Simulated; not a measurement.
# Timings for HfZn35O36: PBE, HSE06 and more

The system is a supercell of composition HfZn35O36 with a charge of +1 per cell. A run at the HSE06 level (72 atoms, 1×1×1 k mesh) took 2.2 min, on 8 threads of an AMD EPYC 9R45 (Zen 5), building on an earlier run. Every run below took under five minutes.

Cell: 72 atoms, edges of 9.840, 9.840 and 10.588 Å, angles of 90°, 90° and 120°, 12.33 Å³ per atom. Single points with forces, run with an electronic-structure code. Settings: spin-polarised; total moment held. Each run used 8 threads of an AMD EPYC 9R45 (Zen 5).
- PBE (plane waves to 420 eV with PAW (an earlier set); 2×2×2 shifted mesh; started from an earlier run; also populations, field gradients and analysis of states): 50 s; no gap, largest force 0.081 eV/Å, net moment 1.00 μB
- r²SCAN (plane waves to 500 eV with PAW (an earlier set); 2×2×2 shifted mesh): 1.7 min; no gap, largest force 0.051 eV/Å, net moment 1.00 μB
- HSE06 (plane waves to 420 eV with PAW (an earlier set); 1×1×1 mesh; started from an earlier run; also populations, field gradients and analysis of states): 2.2 min; gap 0.30 eV, largest force 0.219 eV/Å, net moment 1.00 μB

No ratio to PBE is drawn for r²SCAN or HSE06, since the runs differ in settings. At one k point in this cell, the results of HSE06 may be off.

The HSE06 run was launched with `dft run input.yaml --threads 8 --pin off --max-ram 19783MiB --backend cpu --events-out ev --progress --plain --runs-dir out`.

Each time is the wall time of a single run on a host shared with other jobs, which makes it rough. The times of the program are those of a development build of December 2026. With spin, its times can include a search for a lower state. Gaps lie between the cell's highest filled and lowest empty level on the k mesh. The 1×1×1 mesh is coarse, and a denser one would cost more. The results hold for the settings shown, and need not be converged.
